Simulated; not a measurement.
# C4H5BS2: results and run times by method

C4H5BS2 (SMILES Bc1ccsc1S) has 12 atoms, and is taken here as neutral and with spin multiplicity 1. A run at the CCSD(T)/def2-SVP level (131 basis functions) took 29 s, on 2 threads of an Intel Xeon Platinum 8259CL (Cascade Lake). Every run below took under a minute.

Neighbour distances include: C–S 1.73 to 1.76 Å, C–C 1.36 to 1.45 Å, B–C 1.52 Å, S–H 1.35 Å. Single points, computed with an electronic-structure code. Each run used 2 threads of an Intel Xeon Platinum 8259CL (Cascade Lake).
- MP2 (def2-TZVPP, 309 functions; 15 frozen orbitals): 23 s; energy −975.26395 hartree, correlation energy −1.08418 hartree
- CCSD(T) (def2-SVP, 131 functions; 15 frozen orbitals): 29 s; energy −974.66712 hartree, correlation energy −0.96357 hartree

No ratio is drawn from the two times, since the runs differ in settings.

Another geometry was used too. Neighbour distances include: C–S 1.73 to 1.74 Å, C–C 1.35 to 1.43 Å, B–C 1.52 Å, S–H 1.33 Å. Single point, run with an electronic-structure code. Settings: def2-SVP (131 functions); no search from other starts. r²SCAN-D4 took 2.9 s on 2 threads of an Intel Xeon Platinum 8259CL (Cascade Lake). Result: energy −976.09686 hartree, HOMO–LUMO gap 2.99 eV.

The CCSD(T)/def2-SVP run was launched with `dft run input.yaml --threads 2 --pin off --max-ram 5220MiB --events-out events.jsonl --progress --plain --runs-dir runs`.

Each time is the wall time of a single run on a shared host, where other jobs can slow it. The times of the program are those of a development build of December 2026. Unless noted, its times include a search for a lower state from other starts. The results hold for the settings shown, and need not be converged.
